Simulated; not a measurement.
# The cost of calculations on C3H9FOSi2

C3H9FOSi2 (SMILES C=C[Si](C)(F)O[SiH3]) has 16 atoms, and is taken here as neutral and with spin multiplicity 1. A run at the CCSD(T)/def2-SVP level (151 basis functions) finished in 34 s, on 4 threads of an Arm Neoverse V2. Every run below took under a minute.

Neighbour distances include: Si–F 1.63 Å, Si–O 1.65 to 1.66 Å, Si–C 1.85 Å, C–C 1.34 Å. Single points, run with an electronic-structure code. Hardware for each run: 4 threads of an Arm Neoverse V2.
- MP2 (def2-TZVPP, 365 functions; 15 frozen orbitals): 13 s; energy −872.55628 hartree, correlation energy −1.22301 hartree
- CCSD(T) (def2-SVP, 151 functions; 15 frozen orbitals): 34 s; energy −871.82399 hartree, correlation energy −1.06339 hartree

No cost ratio is given, since the runs differ in settings.

Another geometry was used too. Neighbour distances include: Si–F 1.62 Å, Si–O 1.61 to 1.62 Å, Si–C 1.88 to 1.89 Å, C–C 1.32 Å. Single point, computed with an electronic-structure code. Settings: def2-SVP (151 functions); no search from other starts. r²SCAN-D4 took 2.3 s on 4 threads of an Arm Neoverse V2. Result: energy −873.30960 hartree.

The CCSD(T)/def2-SVP run was launched with `dft run input.yaml --threads 4 --pin off --max-ram 7830MiB --events-out events.jsonl --progress --plain --runs-dir runs`.

Times are wall-clock times, each measured once on a host shared with other jobs, which makes it rough. The times of the program are those of a development build of December 2026. Unless noted, its times include a search for a lower state from other starts. Results belong to these settings; their convergence is not shown here.
